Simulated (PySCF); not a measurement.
# How long does PBE0 take for C5H8O3S?

C5H8O3S (SMILES C=CC(=CC)S(=O)(=O)O) has 17 atoms, and is taken here as neutral and with spin multiplicity 1. An NMR calculation at the PBE0/pcSseg-1 level (200 basis functions) needed 30 s in PySCF, on 1 thread of an Intel Xeon 6975P-C (Granite Rapids). Every run below took under five minutes.

Neighbour distances include: S–O 1.43 to 1.63 Å, C–S 1.79 Å, C–C 1.33 to 1.49 Å, O–H 0.96 Å. NMR calculations, run with PySCF 2.14.0 (with in-house routines). Settings: density fitting. Hardware for each run: 1 thread of an Intel Xeon 6975P-C (Granite Rapids).
- KT3 (ANO-RCC-VDZP, 170 functions; also field gradients and a triplet excitation): 2.9 min; mean C shielding 86.6 ppm, mean H shielding 27.25 ppm, HOMO–LUMO gap 4.00 eV
- PBE0 (pcSseg-1, 200 functions): 30 s; mean C shielding 73.7 ppm, mean H shielding 27.06 ppm, HOMO–LUMO gap 5.88 eV
- X3LYP (ANO-RCC-VDZP, 170 functions; also field gradients): 51 s; mean C shielding 77.5 ppm, mean H shielding 27.15 ppm, HOMO–LUMO gap 5.65 eV

No ratio to KT3/ANO-RCC-VDZP is drawn for PBE0/pcSseg-1 or X3LYP/ANO-RCC-VDZP, since the runs differ in settings.

Each time is the wall time of a single run on a shared host, where other jobs can slow it. The results hold for the settings shown, and need not be converged.
